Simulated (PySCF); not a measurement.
# CH3Cl2FSi at 4 levels of theory: results, times and hardware

CH3Cl2FSi (SMILES F[SiH2]C(Cl)Cl) has 8 atoms, and is taken here as neutral and with spin multiplicity 1. An NMR calculation at the B3LYP/pcSseg-2 level (243 basis functions) took 19 s in PySCF, on 1 thread of an Arm Neoverse V2. Every run below took under a minute.

Neighbour distances include: Si–F 1.62 Å, C–Cl 1.77 to 1.79 Å, Si–C 1.89 Å, Si–H 1.48 to 1.49 Å. NMR calculations, run with PySCF 2.14.0 (with in-house routines). Settings: pcSseg-2 (243 functions); density fitting.

| Method | Mean C shielding (ppm) | Mean H shielding (ppm) | HOMO–LUMO gap (eV) | Wall time | Hardware |
| --- | --- | --- | --- | --- | --- |
| KT2 | 108.4 | 25.89 | 5.39 | 25 s | 1 thread, Arm Neoverse V2 |
| PBE | 104.2 | 25.89 | 5.42 | 25 s | 1 thread, Arm Neoverse V2 |
| B3LYP | 106.7 | 26.34 | 7.33 | 19 s | 1 thread, Arm Neoverse V2 |
| PBE0 | 114.8 | 26.15 | 7.82 | 22 s | 1 thread, Arm Neoverse V1 |

With matching settings and hardware, B3LYP took about 0.76 times as long as PBE. A ratio under one can come from fewer iterations or a quieter host. No ratio to PBE is drawn for PBE0, since the runs differ in hardware.

Each time is the wall time of a single run on a host shared with other jobs, which makes it rough. The results hold for the settings shown, and need not be converged.
